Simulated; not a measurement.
# Timings for B2Sb: PBE, CCSD(T) and more

B2Sb has 3 atoms, and is taken here with a charge of +1 and with spin multiplicity 3, which need not be its ground state. A run at the CCSD(T)/def2-TZVPP level (112 basis functions) finished in 7.0 s, on 4 threads of an Arm Neoverse V2, building on an earlier run.

Neighbour distances: B–Sb 2.02 to 2.39 Å, B–B 1.62 Å. Single points, run with an electronic-structure code. Settings: unrestricted; no search from other starts; core potential; started from an earlier run. Hardware for each run: 4 threads of an Arm Neoverse V2.

| Method | Basis | Energy (hartree) | Correlation energy (hartree) | Wall time | Notes |
| --- | --- | --- | --- | --- | --- |
| PBE-D4 | def2-TZVP (112 functions) | −289.38798 | – | 1.1 s |  |
| revPBE-D4 | def2-TZVP (112 functions) | −289.51713 | – | 1.1 s |  |
| r²SCAN-D4 | def2-TZVP (112 functions) | −289.52818 | – | 2.8 s |  |
| HF | def2-TZVP (112 functions) | −288.18733 | – | 0.90 s |  |
| CAM-B3LYP-D4 | def2-TZVP (112 functions) | −289.39973 | – | 2.8 s |  |
| HSE06-D4 | def2-TZVP (112 functions) | −289.39334 | – | 2.6 s |  |
| ωB97M-V | def2-TZVP (112 functions) | −289.39625 | – | 10 s |  |
| MP2 | def2-TZVP (112 functions) | −288.61646 | −0.42913 | 0.80 s | 6 frozen orbitals |
| RPA@PBE | def2-TZVP (112 functions) | −288.85128 | −0.70975 | 1.6 s | 6 frozen orbitals |
| CCSD(T) | def2-TZVPP (112 functions) | −288.66556 | −0.47822 | 7.0 s | 6 frozen orbitals |

No ratio to PBE-D4/def2-TZVP is drawn for the higher levels, because of different settings or a start from an earlier run. ⟨S²⟩ of the unrestricted determinant reaches 2.78, against 2.00 for a pure spin state. The T1 diagnostic reaches 0.069, so coupled cluster is less dependable here than usual.

The CCSD(T)/def2-TZVPP run was launched with `dft run in.yaml --threads 4 --pin off --events-out ev --progress --plain --max-ram 3916MiB`.

Each time is the wall time of a single run on a shared host, where other jobs can slow it. The times of the program are those of a development build of December 2026. Results belong to these settings; their convergence is not shown here.
